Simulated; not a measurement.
Timings for C2H10OSi: PBE, CCSD(T) and more

C2H10OSi has 14 atoms, and is taken here as neutral and with spin multiplicity 1. A run at the CCSD(T)/def2-TZVPP level (275 basis functions) took 27 s, on 8 threads of an Intel Xeon 6975P-C (Granite Rapids). Every run below took under a minute.

Neighbour distances include: Si–O 1.65 Å, Si–C 1.85 Å, C–O 1.41 Å, Si–H 1.49 Å. No bond of normal length joins C2H8OSi and H2, which come within 2.51 Å. The geometry need not be a minimum. Single points, run with an electronic-structure code. Each run used 8 threads of an Intel Xeon 6975P-C (Granite Rapids).

Method     Basis                       Energy (hartree)  Correlation energy (hartree)  HOMO–LUMO gap (eV)  Wall time  Notes
LDA        def2-TZVPP (275 functions)  −444.50424        –                             –                   0.55 s
PBE-D4     def2-TZVPP (275 functions)  −446.67400        –                             –                   0.75 s
B97M-V     def2-TZVPP (275 functions)  −446.93302        –                             –                   2.1 s
r²SCAN-D4  def2-TZVPP (275 functions)  −446.91158        –                             –                   1.1 s
HF         STO-3G (34 functions)       −440.06031        –                             –                   0.10 s
B3LYP-D4   def2-TZVPP (275 functions)  −447.07994        –                             –                   0.90 s
PBE0-D4    def2-TZVPP (275 functions)  −446.72356        –                             8.74                1.0 s
ωB97M-V    def2-TZVPP (275 functions)  −446.91540        –                             –                   2.0 s
PBE-QIDH   def2-TZVPP (275 functions)  −446.61631        –                             –                   1.7 s      8 frozen orbitals
MP2        def2-QZVPP (541 functions)  −446.26411        −0.80498                      –                   8.0 s      8 frozen orbitals
RPA@PBE    def2-TZVPP (275 functions)  −446.69253        −1.30064                      –                   1.7 s      8 frozen orbitals
CCSD(T)    def2-TZVPP (275 functions)  −446.27520        −0.83362                      –                   27 s       8 frozen orbitals

With matching settings and hardware, PBE-QIDH/def2-TZVPP took about 0.79 times as long as B97M-V/def2-TZVPP, RPA@PBE/def2-TZVPP about 0.79 times and CCSD(T)/def2-TZVPP about 12 times. A ratio under one can come from fewer iterations or a quieter host. No ratio to B97M-V/def2-TZVPP is drawn for B3LYP-D4/def2-TZVPP or MP2/def2-QZVPP, because of different settings or a very short run.

The CCSD(T)/def2-TZVPP run was launched with:
    dft run in.yaml --threads 8 --pin off --events-out ev --progress --plain --max-ram 19148MiB

Times are wall-clock times, each measured once on a shared host, where other jobs can slow it. The times of the program are those of a development build of December 2026. Unless noted, its times include a search for a lower state from other starts. Results belong to these settings; their convergence is not shown here.
